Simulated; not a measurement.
# How long does r²SCAN take for In32SiO48?

The system is a supercell of composition In32SiO48 with a charge of +1 per cell. A run at the r²SCAN level (81 atoms, 1×1×1 shifted k mesh) needed 15 s, on one NVIDIA H100 GPU and 4 threads of an AMD EPYC 7R13 (Zen 3). Every run below took under a minute.

Cell: 81 atoms, edges of 10.161 Å, angles of 90°, 12.95 Å³ per atom. Single point with forces, populations, fields on a grid and analysis of states, run with an electronic-structure code. Settings: plane waves to 500 eV with PAW; a 1×1×1 shifted k mesh; spin-polarised; symmetry off. r²SCAN took 15 s on one NVIDIA H100 GPU and 4 threads of an AMD EPYC 7R13 (Zen 3). Result: gap 0.04 eV, largest force 0.168 eV/Å, net moment 0.98 μB.

Starting cell: 81 atoms, edges of 10.161 Å, angles of 90°, 12.95 Å³ per atom. Its atoms' positions may differ from those above. Relaxation of the atoms, run with an electronic-structure code. Further output: populations. Settings: plane waves to 420 eV with PAW; a 1×1×1 shifted k mesh; spin-polarised; symmetry off. PBEsol took 26 s on one NVIDIA H100 GPU and 4 threads of an AMD EPYC 7R13 (Zen 3). Result: gap 0.03 eV, net moment 0.93 μB.

The r²SCAN run was launched with `dft run in.yaml --threads 4 --pin off --max-ram 42750MiB --runs-dir r --events-out ev --progress --plain --backend cuda --devices 0, --max-vram 37GiB`.

Times are wall-clock times, each measured once on a host shared with other jobs, which makes it rough. Other jobs may have used the GPU too. The program was a development build of December 2026, and later builds may differ in speed. With spin, its times can include a search for a lower state. Gaps lie between the cell's highest filled and lowest empty level on the k mesh. Results belong to these settings; their convergence is not shown here.
